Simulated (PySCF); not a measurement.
# What PBE0 and B3LYP cost for C5H5BN2

C5H5BN2 (SMILES CC#[N+][BH2-]C#CC#N) has 13 atoms, and is taken here as neutral and with spin multiplicity 1. A TDDFT calculation at the B3LYP/def2-SVPD level (200 basis functions) took 20 s in PySCF, on 1 thread of an Arm Neoverse V1. Every run below took under a minute.

Neighbour distances include: C–N 1.15 Å, C–C 1.21 to 1.43 Å, B–N 1.48 Å, B–C 1.55 Å. TDDFT calculations with polarisability, computed with PySCF 2.14.0 (with in-house routines). Settings: def2-SVPD (200 functions); density fitting. Each run used 1 thread of an Arm Neoverse V1.
- B3LYP (1 singlet and 2 triplets): 20 s; lowest singlet excitation 4.53 eV, HOMO–LUMO gap 5.51 eV
- PBE0 (6 singlets and 2 triplets; also fields on a grid): 30 s; lowest singlet excitation 4.66 eV, HOMO–LUMO gap 5.97 eV

No ratio is drawn from the two times, since the runs differ in settings.

Each time is the wall time of a single run on a shared host, where other jobs can slow it. The results hold for the settings shown, and need not be converged.
